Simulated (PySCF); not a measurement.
# What PBE and B3LYP cost for Ge2NH6Cl

Ge2NH6Cl (SMILES [NH2][GeH]([Cl])[GeH3]) has 10 atoms, and is taken here as neutral and with spin multiplicity 1. An NMR calculation at the B3LYP/pcSseg-2 level (289 basis functions) took 56 s in PySCF, on 1 thread of an Arm Neoverse V1.

Neighbour distances include: Ge–Ge 2.42 Å, Ge–Cl 2.20 Å, Ge–N 1.82 Å, Ge–H 1.54 Å. NMR calculations, computed with PySCF 2.14.0 (with in-house routines). Settings: pcSseg-2 (289 functions); density fitting. Hardware for each run: 1 thread of an Arm Neoverse V1.

| Method | Mean H shielding (ppm) | HOMO–LUMO gap (eV) | Wall time |
| --- | --- | --- | --- |
| KT3 | 28.13 | 5.35 | 60 s |
| PBE | 27.77 | 5.26 | 64 s |
| B3LYP | 28.10 | 7.01 | 56 s |
| BHandHLYP | 28.30 | 9.58 | 48 s |
| PBE0 | 27.97 | 7.53 | 60 s |

With matching settings and hardware, B3LYP took about 0.87 times as long as PBE. A ratio under one can come from fewer iterations or a quieter host. No ratio to PBE is drawn for BHandHLYP or PBE0, because of possibly different loads on the hosts.

Times are wall-clock times, each measured once on a shared host, where other jobs can slow it. Results belong to these settings; their convergence is not shown here.
